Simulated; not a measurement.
# CH4S2Si: results and run times by method

CH4S2Si (SMILES CS.[Si-]#[S+]) has 8 atoms, and is taken here as neutral and with spin multiplicity 1. A run at the r²SCAN-D4/def2-SVP level (88 basis functions) finished in 6.6 s, on 1 thread of an AMD EPYC (Zen 3). Every run below took under ten seconds.

Neighbour distances: Si–S 2.00 Å, C–S 1.82 Å, S–H 1.33 Å, C–H 1.09 Å. No bond of normal length joins CH4S and SiS, which come within 2.67 Å. Single points, computed with an electronic-structure code. Each one ran with 1 thread of an AMD EPYC (Zen 3).
- r²SCAN-D4 (def2-SVP, 88 functions; no search from other starts): 6.6 s; energy −1125.91407 hartree
- HF (STO-3G, 36 functions): 1.1 s; energy −1111.62582 hartree

No cost ratio is given, since the runs differ in settings.

The r²SCAN-D4/def2-SVP run was launched with `dft run input.yaml --threads 1 --pin off --max-ram 2610MiB --events-out events.jsonl --progress --plain --runs-dir runs`.

Each time is the wall time of a single run on a host shared with other jobs, which makes it rough. The times of the program are those of a development build of December 2026. Unless noted, its times include a search for a lower state from other starts. The results hold for the settings shown, and need not be converged.
